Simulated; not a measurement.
# How long does HSE06 take for Mg15CdO16?

The system is a periodic cell of composition Mg15CdO16. A run at the HSE06 level (64 atoms, 1×1×1 k mesh) finished in 2.7 min, on 7 threads of an Arm Neoverse V2. Every run below took under five minutes.

Cell: 64 atoms, space group Cmmm, edges of 8.509 Å, angles of 90°, 9.62 Å³ per atom. Single point with forces, populations and analysis of states, run with an electronic-structure code. Settings: plane waves to 420 eV with PAW; a 1×1×1 k mesh; no spin polarisation. HSE06 took 2.7 min on 7 threads of an Arm Neoverse V2. Result: gap 5.65 eV, largest force 0.093 eV/Å.

Starting cell: 64 atoms, edges of 8.486 Å, angles of 90°, 9.55 Å³ per atom. Relaxation of the atoms and part of the cell, computed with an electronic-structure code. Further output: populations. Settings: plane waves to 420 eV with PAW; a 1×1×1 shifted k mesh; no spin polarisation; symmetry off. PBEsol took 60 s on 7 threads of an Arm Neoverse V2. Result: relaxed volume 9.63 Å³/atom, gap 4.60 eV.

Each time is the wall time of a single run on a shared host, where other jobs can slow it. The program was a development build of December 2026, and later builds may differ in speed. Gaps are read on the k mesh, which can miss the band edges. The 1×1×1 mesh is coarse, and a denser one would cost more. Results belong to these settings; their convergence is not shown here.
